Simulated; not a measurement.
# The cost of calculations on C3H7ClOSi2

C3H7ClOSi2 (SMILES C#CC[SiH](Cl)O[SiH3]) has 14 atoms, and is taken here as neutral and with spin multiplicity 1. A run at the CCSD(T)/def2-SVP level (145 basis functions) finished in 22 s, on 4 threads of an Arm Neoverse V2.

Neighbour distances include: Si–Cl 2.07 Å, Si–O 1.64 to 1.67 Å, Si–C 1.89 Å, C–C 1.22 to 1.45 Å. Single points, run with an electronic-structure code. Each run used 4 threads of an Arm Neoverse V2.

| Method | Basis | Energy (hartree) | Correlation energy (hartree) | Wall time | Notes |
| --- | --- | --- | --- | --- | --- |
| MP2 | def2-TZVPP (348 functions) | −1231.25633 | −1.13642 | 9.3 s | 19 frozen orbitals |
| CCSD(T) | def2-SVP (145 functions) | −1230.51317 | −0.99180 | 22 s | 19 frozen orbitals |

No ratio is drawn from the two times, since the runs differ in settings.

Another geometry was used too. Neighbour distances include: Si–Cl 2.01 Å, Si–O 1.61 to 1.63 Å, Si–C 1.91 Å, C–C 1.20 to 1.44 Å. Single point, run with an electronic-structure code. Settings: def2-SVP (145 functions); no search from other starts. r²SCAN-D4 took 2.0 s on 4 threads of an Arm Neoverse V2. Result: energy −1232.33841 hartree.

The CCSD(T)/def2-SVP run was launched with `dft run input.yaml --threads 4 --pin off --max-ram 7830MiB --events-out events.jsonl --progress --plain --runs-dir runs`.

Times are wall-clock times, each measured once on a shared host, where other jobs can slow it. The program was a development build of December 2026, and later builds may differ in speed. Unless noted, its times include a search for a lower state from other starts. Results belong to these settings; their convergence is not shown here.
